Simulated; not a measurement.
# Timings for CClLiSi: HF and r²SCAN

CClLiSi has 4 atoms, and is taken here as neutral and with spin multiplicity 1. A run at the r²SCAN-D4/def2-SVP level (59 basis functions) finished in 3.6 s, on 1 thread of an Intel Xeon at 2.5 GHz (Skylake/Cascade Lake). Every run below took under ten seconds.

Neighbour distances: C–Cl 1.88 Å, Si–C 1.75 Å, Li–Cl 2.29 Å, Li–C 1.86 Å. Single points, run with an electronic-structure code. Each one ran with 1 thread of an Intel Xeon at 2.5 GHz (Skylake/Cascade Lake).

| Method | Basis | Energy (hartree) | Wall time | Notes |
| --- | --- | --- | --- | --- |
| r²SCAN-D4 | def2-SVP (59 functions) | −794.87272 | 3.6 s | no search from other starts |
| HF | STO-3G (28 functions) | −784.80550 | 1.1 s |  |

No ratio is drawn from the two times, since the runs differ in settings. A busy host probably lengthened the run of r²SCAN-D4/def2-SVP.

The r²SCAN-D4/def2-SVP run was launched with `dft run input.yaml --threads 1 --pin off --max-ram 2610MiB --events-out events.jsonl --progress --plain --runs-dir runs`.

Each time is the wall time of a single run on a shared host, where other jobs can slow it. The times of the program are those of a development build of December 2026. Unless noted, its times include a search for a lower state from other starts. The results hold for the settings shown, and need not be converged.
